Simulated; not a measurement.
# What BLYP and CCSD(T) cost for C2H2O2S

C2H2O2S (SMILES O=C1SC1O) has 7 atoms, and is taken here as neutral and with spin multiplicity 1. A run at the CCSD(T)/def2-TZVPP level (194 basis functions) took 98 s, on 2 threads of an Arm Neoverse V1.

Neighbour distances include: C–S 1.74 to 1.90 Å, C–O 1.19 to 1.36 Å, C–C 1.46 Å, O–H 0.96 Å. Single points, computed with an electronic-structure code. Each run used 2 threads of an Arm Neoverse V1.

| Method | Basis | Energy (hartree) | Correlation energy (hartree) | HOMO–LUMO gap (eV) | Dipole (D) | Wall time | Notes |
| --- | --- | --- | --- | --- | --- | --- | --- |
| BLYP-D4 | def2-TZVPP (194 functions) | −626.09576 | – | 3.80 | – | 2.4 s |  |
| revPBE-D4 | def2-TZVPP (194 functions) | −626.01486 | – | 3.79 | – | 2.2 s |  |
| B97M-V | def2-TZVPP (194 functions) | −625.98042 | – | 4.43 | – | 11 s |  |
| r²SCAN-D4 | def2-TZVPP (194 functions) | −625.98594 | – | 4.21 | 1.72 | 6.0 s | also forces |
| HSE06-D4 | def2-TZVPP (194 functions) | −625.72373 | – | 5.38 | – | 3.6 s |  |
| PBE0-D4 | def2-TZVPP (194 functions) | −625.74160 | – | 6.16 | – | 3.4 s |  |
| ωB97X-V | def2-TZVPP (194 functions) | −625.98312 | – | 10.75 | – | 9.0 s |  |
| PBE-QIDH | def2-TZVPP (194 functions) | −625.60977 | – | – | – | 6.5 s | 9 frozen orbitals |
| MP2 | def2-QZVPP (358 functions) | −625.25767 | −1.03100 | – | – | 20 s | 9 frozen orbitals |
| RPA@PBE | def2-TZVPP (194 functions) | −625.61935 | −1.47968 | – | – | 6.0 s | 9 frozen orbitals |
| CCSD(T) | def2-TZVPP (194 functions) | −625.22310 | −1.01757 | – | – | 98 s | 9 frozen orbitals |

On like hardware and at like settings, PBE-QIDH/def2-TZVPP took about 2.8 times as long as BLYP-D4/def2-TZVPP, RPA@PBE/def2-TZVPP about 2.5 times and CCSD(T)/def2-TZVPP about 42 times. No ratio to BLYP-D4/def2-TZVPP is drawn for r²SCAN-D4/def2-TZVPP or MP2/def2-QZVPP, since the runs differ in settings.

The CCSD(T)/def2-TZVPP run was launched with `dft run in.yaml --threads 2 --pin off --events-out ev --progress --plain --max-ram 4352MiB`.

Each time is the wall time of a single run on a host shared with other jobs, which makes it rough. The program was a development build of December 2026, and later builds may differ in speed. Unless noted, its times include a search for a lower state from other starts. Results belong to these settings; their convergence is not shown here.
